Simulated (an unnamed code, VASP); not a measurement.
# How long does r²SCAN take for AlN?

The system is a periodic cell of composition AlN. A relaxation of cell and atoms at the r²SCAN level (2 atoms, 8×8×8 k mesh) took 62 min in VASP, with 1 MPI rank on an Intel Xeon Platinum 8488C (Sapphire Rapids).

Starting cell: 2 atoms, edges of 3.455 Å, angles of 110.2°, 109.1° and 109.1°, 15.88 Å³ per atom. Relaxation of cell and atoms, run with the unnamed code. Settings: plane waves to 420 eV with PAW; a 5×5×5 k mesh; no spin polarisation; PBE. Result: relaxed volume 8.45 Å³/atom, gap 5.02 eV.

Starting cell: 2 atoms, space group Fmm2, edges of 4.682, 2.855 and 4.226 Å, angles of 80.3°, 36.9° and 62.8°, 14.04 Å³ per atom. Relaxation of cell and atoms, run with VASP 6.6.1. Settings: plane waves to 600 eV with PAW (Al, N); an 8×8×8 k mesh; no spin polarisation. r²SCAN took 62 min with 1 MPI rank on an Intel Xeon Platinum 8488C (Sapphire Rapids). Result: relaxed volume 8.16 Å³/atom, gap 5.44 eV.

The time of r²SCAN includes a first step with PBE, which took 28 s.

Each step of the r²SCAN run was launched with `mpirun -np 1 vasp_std > vasp.out`.

Times are wall-clock times, each measured once on a shared host, where other jobs can slow it. Gaps are read on the k mesh, which can miss the band edges. Results belong to these settings; their convergence is not shown here.
